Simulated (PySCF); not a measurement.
CH10BNSi2: results and run times by method

CH10BNSi2 (SMILES BNC[SiH2][SiH3]) has 15 atoms, and is taken here as neutral and with spin multiplicity 1. A run at the CCSD(T)/cc-pVDZ level (128 basis functions) finished in 2.9 min in PySCF, on 1 thread of an Intel Xeon at 2.7 GHz. Every run below took under five minutes.

Neighbour distances include: Si–Si 2.31 Å, Si–C 1.92 Å, C–N 1.45 Å, B–N 1.37 Å. Single points, computed with PySCF 2.14.0. Hardware for each run: 1 thread of an Intel Xeon at 2.7 GHz.

Method   Basis                     Energy (hartree)  Correlation energy (hartree)  HOMO–LUMO gap (eV)  Dipole (D)  Wall time  Notes
r²SCAN   def2-SVP (128 functions)  −702.31040        –                             5.76                1.87        2.0 min    also forces
HF       6-31G** (128 functions)   −700.67695        –                             13.48               1.59        41 s       also forces
B3LYP    6-31G* (103 functions)    −702.73079        –                             6.97                1.83        57 s       Cartesian functions; also forces
PBE0     def2-SVP (128 functions)  −702.04511        –                             7.38                1.85        71 s       also forces
B2PLYP   cc-pVDZ (128 functions)   −702.31029        –                             –                   –           57 s       13 frozen orbitals
CCSD(T)  cc-pVDZ (128 functions)   −701.41144        −0.70794                      –                   –           2.9 min    13 frozen orbitals

With matching settings and hardware, PBE0/def2-SVP took about 0.60 times as long as r²SCAN/def2-SVP. A ratio under one can come from fewer iterations or a quieter host. No ratio to r²SCAN/def2-SVP is drawn for B3LYP/6-31G*, B2PLYP/cc-pVDZ or CCSD(T)/cc-pVDZ, since the runs differ in settings.

The CCSD(T)/cc-pVDZ run was launched with:
    OMP_NUM_THREADS=1 python run.py

Times are wall-clock times, each measured once on a host shared with other jobs, which makes it rough. Results belong to these settings; their convergence is not shown here.
